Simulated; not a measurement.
# Ga62GeO96: results and run times by method

The system is a supercell of composition Ga62GeO96. A run at the r²SCAN level (159 atoms, 1×1×1 k mesh) needed 11 s, on one NVIDIA H100 GPU and 4 threads of an AMD EPYC 7R13 (Zen 3). Every run below took under a minute.

Cell: 159 atoms, edges of 12.456, 12.333 and 11.754 Å, angles of 90°, 103.7° and 90°, 11.03 Å³ per atom. Single points with forces, computed with an electronic-structure code. Settings: a 1×1×1 k mesh; spin-polarised; total moment held. Hardware for each run: one NVIDIA H100 GPU and 4 threads of an AMD EPYC 7R13 (Zen 3).
- PBE (plane waves to 420 eV with PAW (an earlier set); started from an earlier run): 5.1 s; gap 0.04 eV, largest force 0.008 eV/Å, net moment 2.00 μB
- r²SCAN (plane waves to 500 eV with PAW (an earlier set)): 11 s; gap 0.08 eV, largest force 0.716 eV/Å, net moment 2.00 μB

No ratio is drawn from the two times, since the runs differ in settings.

Each time is the wall time of a single run on a host shared with other jobs, which makes it rough. Other jobs may have used the GPU too. The program was a development build of December 2026, and later builds may differ in speed. With spin, its times can include a search for a lower state. Gaps lie between the cell's highest filled and lowest empty level on the k mesh. The results hold for the settings shown, and need not be converged.
